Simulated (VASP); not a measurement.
# Timings for La2Tl: PBEsol and r²SCAN

The system is a crystal of composition La2Tl. A run at the r²SCAN level (6 atoms, 7×7×5 k mesh) finished in 29 min in VASP, with 1 MPI rank on an Intel Xeon.

Starting cell: 6 atoms, space group P6_3/mmc, edges of 5.518, 5.518 and 6.862 Å, angles of 90°, 90° and 120°, 30.16 Å³ per atom. Relaxation of cell and atoms, run with VASP 6.6.1. Settings: plane waves to 500 eV with PAW (La, Tl_d); a 6×6×6 k mesh; no spin polarisation. PBEsol took 15 min with 1 MPI rank on an AMD EPYC (Zen 5). Result: relaxed volume 31.00 Å³/atom, no gap.

Another cell: 6 atoms, space group P6_3/mmc, edges of 5.497, 5.497 and 6.848 Å, angles of 90°, 90° and 120°, 29.87 Å³ per atom. Single point with forces and stress, run with VASP 6.6.1. Settings: plane waves to 520 eV with PAW (La, Tl_d); a 7×7×5 k mesh; no spin polarisation. r²SCAN took 29 min with 1 MPI rank on an Intel Xeon. Result: no gap, pressure 4.6 GPa.

The time of r²SCAN includes a first step with PBE, which took 6.2 min.

Each step of the r²SCAN run was launched with `mpirun -np 1 vasp_std > vasp.out`.

Each time is the wall time of a single run on a shared host, where other jobs can slow it. Results belong to these settings; their convergence is not shown here.
